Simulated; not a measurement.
# What PBE and CCSD(T) cost for H2TeSO

H2TeSO (SMILES OS[TeH]) has 5 atoms, and is taken here as neutral and with spin multiplicity 1. A run at the CCSD(T)/def2-TZVPP level (151 basis functions) needed 40 s, on 2 threads of an Arm Neoverse V2. Every run below took under five minutes.

Neighbour distances: Te–S 2.36 Å, S–O 1.66 Å, Te–H 1.67 Å, O–H 0.96 Å. Single points, run with an electronic-structure code. Settings: def2-TZVPP (151 functions); core potential. Hardware for each run: 2 threads of an Arm Neoverse V2.

| Method | Energy (hartree) | Correlation energy (hartree) | HOMO–LUMO gap (eV) | Wall time | Notes |
| --- | --- | --- | --- | --- | --- |
| PBE-D4 | −742.43391 | – | – | 1.6 s |  |
| r²SCAN-D4 | −742.72112 | – | – | 3.5 s |  |
| B3LYP-D4 | −742.79375 | – | – | 2.2 s |  |
| PBE0-D4 | −742.47471 | – | 5.39 | 2.2 s |  |
| ωB97M-V | −742.60303 | – | – | 7.5 s |  |
| CCSD(T) | −741.49374 | −0.90919 | – | 40 s | 10 frozen orbitals |

On like hardware and at like settings, r²SCAN-D4 took about 2.3 times as long as PBE-D4, ωB97M-V about 4.8 times and CCSD(T) about 26 times.

Neighbour distances at the start: Te–S 2.43 Å, S–O 1.70 Å, Te–H 1.69 Å, O–H 0.98 Å. Geometry optimisations, computed with an electronic-structure code. Settings: def2-TZVP (130 functions); core potential.

| Method | Energy (hartree) | Correlation energy (hartree) | Dipole (D) | Wall time | Hardware |
| --- | --- | --- | --- | --- | --- |
| PBE0-D4 | −742.47261 | – | 1.57 | 60 s | 1 thread, Arm Neoverse V1 |
| MP2 | −741.45444 | −0.87263 | – | 96 s | 1 thread, Arm Neoverse V2 |

No cost ratio is given, since the runs differ in hardware.

The CCSD(T)/def2-TZVPP run was launched with `dft run in.yaml --threads 2 --pin off --events-out ev --progress --plain --max-ram 4352MiB`.

Each time is the wall time of a single run on a host shared with other jobs, which makes it rough. The program was a development build of December 2026, and later builds may differ in speed. Unless noted, its times include a search for a lower state from other starts. The results hold for the settings shown, and need not be converged.
